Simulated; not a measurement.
# The cost of calculations on Ti3Si4

Ti3Si4 has 7 atoms, and is taken here with a charge of −1 and with spin multiplicity 2. A run at the RPA@PBE/def2-SVPD level (198 basis functions) needed 38 s, on 4 threads of an Intel Xeon at 2.5 GHz, building on an earlier run. Every run below took under five minutes.

Neighbour distances: Ti–Ti 2.49 to 2.84 Å, Ti–Si 2.42 to 2.93 Å, Si–Si 2.35 to 2.36 Å. Single points, computed with an electronic-structure code. Settings: unrestricted; no search from other starts. Hardware for each run: 4 threads of an Intel Xeon at 2.5 GHz.
- PBE-D4 (def2-TZVPD, 316 functions; started from an earlier run; also forces): 2.4 min; energy −3705.19470 hartree
- HF (STO-3G, 90 functions): 23 s; energy −3661.29644 hartree
- PBE0-D4 (def2-TZVPD, 316 functions; started from an earlier run): 3.7 min; energy −3705.27227 hartree
- MP2 (def2-SVPD, 198 functions; 35 frozen orbitals; started from an earlier run): 2.9 min; energy −3701.25680 hartree, correlation energy −1.10076 hartree
- RPA@PBE (def2-SVPD, 198 functions; 35 frozen orbitals; started from an earlier run): 38 s; energy −3701.99418 hartree, correlation energy −2.23135 hartree

No ratio to PBE-D4/def2-TZVPD is drawn for PBE0-D4/def2-TZVPD, MP2/def2-SVPD or RPA@PBE/def2-SVPD, since the runs differ in settings. The highest filled level lies above zero in at least one run, where the extra charge is then held only by the finite basis. ⟨S²⟩ of the unrestricted determinant reaches 4.57, against 0.75 for a pure spin state.

The RPA@PBE/def2-SVPD run was launched with `dft run in.yaml --threads 4 --pin off --events-out ev --progress --plain --max-ram 4787MiB`.

Times are wall-clock times, each measured once on a host shared with other jobs, which makes it rough. The times of the program are those of a development build of December 2026. Results belong to these settings; their convergence is not shown here.
